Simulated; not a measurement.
What PBE and CCSD(T) cost for C3H10AlB

C3H10AlB (SMILES [BH2][Al]([CH3])[CH2]C) has 15 atoms, and is taken here as neutral and with spin multiplicity 1. A run at the CCSD(T)/def2-TZVPP level (306 basis functions) needed 16 min, on 4 threads of an Arm Neoverse V1.

Neighbour distances include: Al–C 1.96 to 1.97 Å, Al–B 2.13 Å, C–C 1.53 Å, C–H 1.09 to 1.10 Å. Single points, computed with an electronic-structure code. Each run used 4 threads of an Arm Neoverse V1.

Method     Basis                       Energy (hartree)  Correlation energy (hartree)  HOMO–LUMO gap (eV)  Dipole (D)  Wall time  Notes
PBE-D4     def2-TZVPP (306 functions)  −387.27604        –                             2.62                0.65        3.3 s      also forces
r²SCAN-D4  def2-TZVPP (306 functions)  −387.50746        –                             3.18                0.59        6.0 s      also forces
PBE0-D4    def2-TZVPP (306 functions)  −387.33383        –                             4.78                –           3.7 s
ωB97M-V    def2-TZVPP (306 functions)  −387.51674        –                             8.86                0.50        16 s       also forces
ωB97X-V    def2-TZVPP (306 functions)  −387.55389        –                             9.31                –           10 s
B2PLYP     def2-TZVPP (306 functions)  −387.36581        –                             –                   –           7.5 s      9 frozen orbitals
MP2        def2-QZVPP (598 functions)  −386.81890        −0.75593                      –                   –           34 s       9 frozen orbitals
CCSD(T)    def2-TZVPP (306 functions)  −386.85469        −0.80574                      –                   –           16 min     9 frozen orbitals

At the same numerical settings on the same kind of machine, r²SCAN-D4/def2-TZVPP took about 1.8 times as long as PBE-D4/def2-TZVPP, and ωB97M-V/def2-TZVPP about 4.7 times. No ratio to PBE-D4/def2-TZVPP is drawn for the other higher levels, since the runs differ in settings.

The CCSD(T)/def2-TZVPP run was launched with:
    dft run in.yaml --threads 4 --pin off --events-out ev --progress --plain --max-ram 10444MiB

Each time is the wall time of a single run on a host shared with other jobs, which makes it rough. The program was a development build of December 2026, and later builds may differ in speed. Unless noted, its times include a search for a lower state from other starts. The results hold for the settings shown, and need not be converged.
